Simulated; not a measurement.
# How long does r²SCAN take for Cu4ZnIn3Se8?

The system is a crystal of composition Cu4ZnIn3Se8. A run at the r²SCAN level (16 atoms, 6×6×6 k mesh) finished in 3.8 min, on 4 threads of an Intel Xeon Platinum 8488C (Sapphire Rapids).

Cell: 16 atoms, space group C2, edges of 7.000, 7.000 and 8.059 Å, angles of 90°, 90° and 109.7°, 23.23 Å³ per atom. Single points with forces, stress and bands on a path, run with an electronic-structure code. Settings: a 6×6×6 k mesh; no spin polarisation. Hardware for each run: 4 threads of an Intel Xeon Platinum 8488C (Sapphire Rapids).
- PBEsol (plane waves to 420 eV with PAW): 2.1 min; no gap, pressure 0.0 GPa, largest force 0.003 eV/Å
- r²SCAN (plane waves to 500 eV with PAW): 3.8 min; no gap, pressure 1.3 GPa, largest force 0.191 eV/Å

No ratio is drawn from the two times, since the runs differ in settings.

The r²SCAN run was launched with `dft run input.yaml --threads 4 --pin off --max-ram 10240MiB --backend cpu --events-out ev --progress --plain --runs-dir out`.

Each time is the wall time of a single run on a shared host, where other jobs can slow it. The times of the program are those of a development build of December 2026. Results belong to these settings; their convergence is not shown here.
